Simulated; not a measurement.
# TaMo17S36 at 4 levels of theory: results, times and hardware

The system is a supercell of composition TaMo17S36 with a charge of +1 per cell. A run at the HSE06 level (54 atoms, 1×1×1 shifted k mesh) needed 26 s, on one NVIDIA H100 GPU and 2 threads of an AMD EPYC 7R13 (Zen 3), building on an earlier run. Every run below took under a minute.

Cell: 54 atoms, edges of 9.367, 9.367 and 12.083 Å, angles of 90°, 90° and 120°, 17.00 Å³ per atom. Single points with forces, run with an electronic-structure code. Settings: a 1×1×1 shifted k mesh; no spin polarisation. Each one ran with one NVIDIA H100 GPU and 2 threads of an AMD EPYC 7R13 (Zen 3).

| Method | Basis | Gap (eV) | Largest force (eV/Å) | Wall time | Notes |
| --- | --- | --- | --- | --- | --- |
| LDA | PAW (an earlier set), 420 eV | 0.22 | 0.414 | 6.2 s |  |
| PBE | PAW (an earlier set), 550 eV | 0.23 | 0.021 | 4.5 s |  |
| r²SCAN | PAW (an earlier set), 500 eV | 0.27 | 0.258 | 7.0 s |  |
| HSE06 | PAW (an earlier set), 420 eV | – | 0.603 | 26 s | started from an earlier run; also populations and analysis of states |

No ratio to PBE is drawn for r²SCAN or HSE06, since the runs differ in settings. At one k point in this cell, the results of HSE06 may be off.

Times are wall-clock times, each measured once on a shared host, where other jobs can slow it. Other jobs may have used the GPU too. The program was a development build of December 2026, and later builds may differ in speed. Gaps lie between the cell's highest filled and lowest empty level on the k mesh. The 1×1×1 mesh is coarse, and a denser one would cost more. Results belong to these settings; their convergence is not shown here.
